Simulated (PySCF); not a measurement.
What HCTH407 and PBE0 cost for C4H10GeN2

C4H10GeN2 (SMILES [GeH3][NH]N=CC1CC1) has 17 atoms, and is taken here as neutral and with spin multiplicity 1. An NMR calculation at the PBE0/pcSseg-1 level (193 basis functions) took 38 s in PySCF, on 1 thread of an Arm Neoverse V1. Every run below took under a minute.

Neighbour distances include: Ge–N 1.82 Å, N–N 1.35 Å, C–N 1.27 Å, C–C 1.47 to 1.51 Å. NMR calculations, run with PySCF 2.14.0 (with in-house routines). Settings: density fitting. Each one ran with 1 thread of an Arm Neoverse V1.

Method   Basis                     Mean C shielding (ppm)  Mean H shielding (ppm)  HOMO–LUMO gap (eV)  Wall time  Notes
HCTH407  6-31G* (136 functions)    154.5                   29.51                   4.50                16 s       continuum solvent, tetrahydrofuran
PBE0     pcSseg-1 (193 functions)  146.0                   28.93                   6.54                38 s       also field gradients and fields on a grid

No ratio is drawn from the two times, since the runs differ in settings.

Times are wall-clock times, each measured once on a shared host, where other jobs can slow it. Results belong to these settings; their convergence is not shown here.
